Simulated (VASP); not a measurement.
# How long does r²SCAN take for Ba?

The system is a crystal of composition Ba. A relaxation of cell and atoms at the r²SCAN level (2 atoms, 10×10×6 k mesh) needed 2.0 h in VASP, with 1 MPI rank on an Intel Xeon.

Starting cell: 2 atoms, space group Cmcm, edges of 4.384, 4.384 and 7.278 Å, angles of 90°, 90° and 68.1°, 64.89 Å³ per atom. Relaxations of cell and atoms, run with VASP 6.6.1. Settings: a 10×10×6 k mesh; no spin polarisation.

| Method | Basis | Relaxed volume (Å³/atom) | Gap (eV) | Wall time | Hardware |
| --- | --- | --- | --- | --- | --- |
| PBE | PAW (Ba_sv), 600 eV | 63.63 | none | 23 min | 1 MPI rank, Intel Xeon Platinum 8488C (Sapphire Rapids) |
| PBEsol | PAW (Ba_sv), 600 eV | 58.67 | none | 16 min | 1 MPI rank, Intel Xeon |
| r²SCAN | PAW (Ba_sv), 550 eV | 65.46 | none | 2.0 h | 1 MPI rank, Intel Xeon |

No ratio to PBE is drawn for r²SCAN, since the runs differ in hardware and settings. The time of r²SCAN includes a first relaxation with PBE, which took 21 min.

Each step of the r²SCAN run was launched with `mpirun -np 1 vasp_std > vasp.out`.

Times are wall-clock times, each measured once on a host shared with other jobs, which makes it rough. Results belong to these settings; their convergence is not shown here.
